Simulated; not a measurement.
# How long does PBE0 take for SnH6O2?

SnH6O2 has 9 atoms, and is taken here as neutral and with spin multiplicity 1. A geometry optimisation at the PBE0-D4/def2-SVP level (84 basis functions) finished in 64 s, on 2 threads of an Arm Neoverse V1. Every run below took under five minutes.

Neighbour distances at the start: Sn–O 1.97 to 1.98 Å, Sn–H 1.70 to 1.72 Å, O–H 0.96 Å, H–H 0.72 Å. No bond of normal length joins SnH4O2 and H2, which come within 2.21 Å. Geometry optimisation, computed with an electronic-structure code. Settings: def2-SVP (84 functions); core potential. PBE0-D4 took 64 s on 2 threads of an Arm Neoverse V1. Result: energy −368.04091 hartree, dipole 0.82 D.

Neighbour distances at the start: Sn–O 1.98 to 2.01 Å, Sn–H 1.72 to 1.73 Å, O–H 0.98 Å, H–H 0.72 Å. No bond of normal length joins SnH4O2 and H2, which come within 2.21 Å. Geometry optimisation, computed with an electronic-structure code. Settings: def2-SVP (84 functions); core potential. PBE took 19 s on 2 threads of an Arm Neoverse V2. Result: energy −368.02580 hartree, dipole 0.80 D.

The PBE0-D4 run was launched with `dft run input.yaml --threads 2 --pin off --max-ram 3072MiB --backend cpu --events-out ev --progress --plain --runs-dir out`.

Each time is the wall time of a single run on a shared host, where other jobs can slow it. The program was a development build of December 2026, and later builds may differ in speed. Unless noted, its times include a search for a lower state from other starts. The results hold for the settings shown, and need not be converged.
